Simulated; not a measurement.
# C3H5FGeN2: results and run times by method

C3H5FGeN2 (SMILES Fc1ncc[n]1[GeH3]) has 12 atoms, and is taken here as neutral and with spin multiplicity 3, which need not be its ground state. A run at the PBE0/def2-SVPD level (201 basis functions) took 17 s, on 2 threads of an Intel Xeon 6975P-C (Granite Rapids).

Neighbour distances include: Ge–N 1.89 Å, C–F 1.33 Å, C–N 1.30 to 1.40 Å, C–C 1.38 Å. Single point, computed with an electronic-structure code. Settings: def2-SVPD (201 functions); unrestricted. PBE0 took 17 s on 2 threads of an Intel Xeon 6975P-C (Granite Rapids). Result: energy −2402.41111 hartree.

Another geometry was used too. Neighbour distances include: Ge–N 1.85 Å, C–F 1.33 Å, C–N 1.29 to 1.38 Å, C–C 1.36 Å. Single point, run with an electronic-structure code. Settings: def2-SVP (141 functions); unrestricted; no search from other starts. r²SCAN-D4 took 4.2 s on 2 threads of an Intel Xeon 6975P-C (Granite Rapids). Result: energy −2402.82415 hartree.

The PBE0/def2-SVPD run was launched with `dft run input.yaml --threads 2 --pin off --max-ram 5220MiB --events-out events.jsonl --progress --plain --runs-dir runs`.

Times are wall-clock times, each measured once on a host shared with other jobs, which makes it rough. The times of the program are those of a development build of December 2026. Unless noted, its times include a search for a lower state from other starts. The results hold for the settings shown, and need not be converged.
